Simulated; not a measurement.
# GaSi2H5 at 2 levels of theory: results, times and hardware

GaSi2H5 has 8 atoms, and is taken here as neutral and with spin multiplicity 1. A run at the r²SCAN-D4/def2-SVP level (93 basis functions) finished in 6.0 s, on 1 thread of an AMD EPYC (Zen 3). Every run below took under ten seconds.

Neighbour distances: Ga–Si 2.57 Å, Si–H 1.50 to 1.51 Å. No bond of normal length joins GaSi2H4 and H, which come within 2.12 Å. Single points, computed with an electronic-structure code. Each run used 1 thread of an AMD EPYC (Zen 3).
- r²SCAN-D4 (def2-SVP, 93 functions; no search from other starts): 6.0 s; energy −2506.17615 hartree, HOMO–LUMO gap 0.78 eV
- HF (STO-3G, 41 functions): 5.1 s; energy −2474.67453 hartree

No cost ratio is given, since the runs differ in settings.

The r²SCAN-D4/def2-SVP run was launched with `dft run input.yaml --threads 1 --pin off --max-ram 2610MiB --events-out events.jsonl --progress --plain --runs-dir runs`.

Each time is the wall time of a single run on a host shared with other jobs, which makes it rough. The program was a development build of December 2026, and later builds may differ in speed. Unless noted, its times include a search for a lower state from other starts. Results belong to these settings; their convergence is not shown here.
